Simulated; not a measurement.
# How long does r²SCAN take for C5H6O3S?

C5H6O3S has 15 atoms, and is taken here as neutral and with spin multiplicity 1. A run at the r²SCAN-D4/def2-SVP level (160 basis functions) finished in 1.9 s, on 4 threads of an Arm Neoverse V2. Every run below took under ten seconds.

Neighbour distances include: S–O 1.42 to 1.67 Å, C–S 1.81 to 2.23 Å, C–O 1.39 Å, C–C 1.32 to 1.49 Å. Single points, run with an electronic-structure code. Each one ran with 4 threads of an Arm Neoverse V2.
- r²SCAN-D4 (def2-SVP, 160 functions; no search from other starts): 1.9 s; energy −817.18255 hartree
- HF (STO-3G, 55 functions): 0.22 s; energy −804.73477 hartree

No cost ratio is given, since the runs differ in settings.

The r²SCAN-D4/def2-SVP run was launched with `dft run input.yaml --threads 4 --pin off --max-ram 7830MiB --events-out events.jsonl --progress --plain --runs-dir runs`.

Each time is the wall time of a single run on a host shared with other jobs, which makes it rough. The times of the program are those of a development build of December 2026. Unless noted, its times include a search for a lower state from other starts. Results belong to these settings; their convergence is not shown here.
